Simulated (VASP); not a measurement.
# Ba2Rh: results and run times by method

The system is a crystal of composition Ba2Rh. A relaxation of cell and atoms at the r²SCAN level (3 atoms, 5×5×5 k mesh) finished in 8.6 min in VASP, with 1 MPI rank on an Intel Xeon.

Starting cell: 3 atoms, space group Fm-3m, edges of 5.473 Å, angles of 60°, 38.64 Å³ per atom. Relaxations of cell and atoms, run with VASP 6.6.1. Settings: no spin polarisation. Hardware for each run: 1 MPI rank on an Intel Xeon.

| Method | Basis | k mesh | Relaxed volume (Å³/atom) | Gap (eV) | Wall time |
| --- | --- | --- | --- | --- | --- |
| PBE | PAW (Ba_sv, Rh_pv), 500 eV | 9×9×9 | 37.09 | none | 2.4 min |
| r²SCAN | PAW (Ba_sv, Rh_pv), 550 eV | 5×5×5 | 36.40 | none | 8.6 min |

No cost ratio is given, since the runs differ in settings. The time of r²SCAN includes a first relaxation with PBE, which took 3.5 min.

Each step of the r²SCAN run was launched with `mpirun -np 1 vasp_std > vasp.out`.

Times are wall-clock times, each measured once on a host shared with other jobs, which makes it rough. Results belong to these settings; their convergence is not shown here.
